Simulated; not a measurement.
# Timings for CsCoH3: PBE and r²SCAN

The system is a crystal of composition CsCoH3. A run at the r²SCAN level (15 atoms, 6×6×6 k mesh) needed 2.8 min, on 1 thread of an Intel Xeon Platinum 8488C (Sapphire Rapids). Every run below took under five minutes.

Cell: 15 atoms, space group R-3m, edges of 7.463 Å, angles of 47.6°, 13.83 Å³ per atom. Single points with forces, stress and populations, computed with an electronic-structure code. Settings: a 6×6×6 k mesh; spin-polarised. Each run used 1 thread of an Intel Xeon Platinum 8488C (Sapphire Rapids).

| Method | Basis | Gap (eV) | Pressure (GPa) | Largest force (eV/Å) | Net moment (μB) | Wall time | Notes |
| --- | --- | --- | --- | --- | --- | --- | --- |
| PBE | PAW, 420 eV | none | 0.0 | 0.008 | 3.01 | 3.5 min | also bands on a path and DOS |
| r²SCAN | PAW, 500 eV | none | −0.5 | 0.115 | 3.00 | 2.8 min |  |

No ratio is drawn from the two times, since the runs differ in settings.

The r²SCAN run was launched with `dft run input.yaml --threads 1 --pin off --max-ram 2560MiB --backend cpu --events-out ev --progress --plain --runs-dir out`.

Times are wall-clock times, each measured once on a host shared with other jobs, which makes it rough. The times of the program are those of a development build of December 2026. With spin, its times can include a search for a lower state. Some runs may not have reached the lowest state. Results belong to these settings; their convergence is not shown here.
